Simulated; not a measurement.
# Ba2HfO4: results and run times by method

The system is a crystal of composition Ba2HfO4. A run at the HSE06 level (7 atoms, 6×6×6 k mesh) took 8.2 min, on 4 threads of an AMD EPYC 7R43 (Zen 3). Every run below took under ten minutes.

Cell: 7 atoms, space group I4/mmm, edges of 7.356 Å, angles of 147.1°, 147.1° and 47.2°, 16.72 Å³ per atom. Single points with forces, stress and bands on a path, computed with an electronic-structure code. Settings: no spin polarisation. Each one ran with 4 threads of an AMD EPYC 7R43 (Zen 3).

| Method | Basis | k mesh | Gap (eV) | Pressure (GPa) | Largest force (eV/Å) | Wall time | Notes |
| --- | --- | --- | --- | --- | --- | --- | --- |
| PBE | PAW, 420 eV | 8×8×8 | 3.45 | 2.5 | 0.243 | 9.4 s | also fields on a grid |
| r²SCAN | PAW, 500 eV | 8×8×8 | 3.84 | 0.0 | 0.004 | 14 s | also fields on a grid |
| HSE06 | PAW, 420 eV | 6×6×6 | 4.87 | −0.4 | 0.004 | 8.2 min | also fields on a grid |
| PBE0 | PAW, 420 eV | 6×6×6 | 5.60 | −0.4 | 0.008 | 6.5 min |  |

No ratio to PBE is drawn for r²SCAN, HSE06 or PBE0, since the runs differ in settings.

Starting cell: 7 atoms, space group I4/mmm, edges of 7.384 Å, angles of 147°, 147° and 47.4°, 17.02 Å³ per atom. Relaxations of cell and atoms, run with an electronic-structure code. Settings: an 8×8×8 k mesh; no spin polarisation.

| Method | Basis | Relaxed volume (Å³/atom) | Gap (eV) | Wall time | Hardware |
| --- | --- | --- | --- | --- | --- |
| PBEsol | PAW, 420 eV | 16.38 | 3.36 | 47 s | 4 threads, Arm Neoverse V2 |
| r²SCAN | PAW, 500 eV | 16.72 | 3.84 | 53 s | 4 threads, AMD EPYC 7R43 (Zen 3) |

No cost ratio is given, since the runs differ in hardware and settings.

The HSE06 run was launched with `dft run input.yaml --threads 4 --pin off --max-ram 5529MiB --backend cpu --events-out ev --progress --plain --runs-dir out`.

Times are wall-clock times, each measured once on a host shared with other jobs, which makes it rough. The program was a development build of December 2026, and later builds may differ in speed. Gaps are read on the k mesh, which can miss the band edges. Results belong to these settings; their convergence is not shown here.
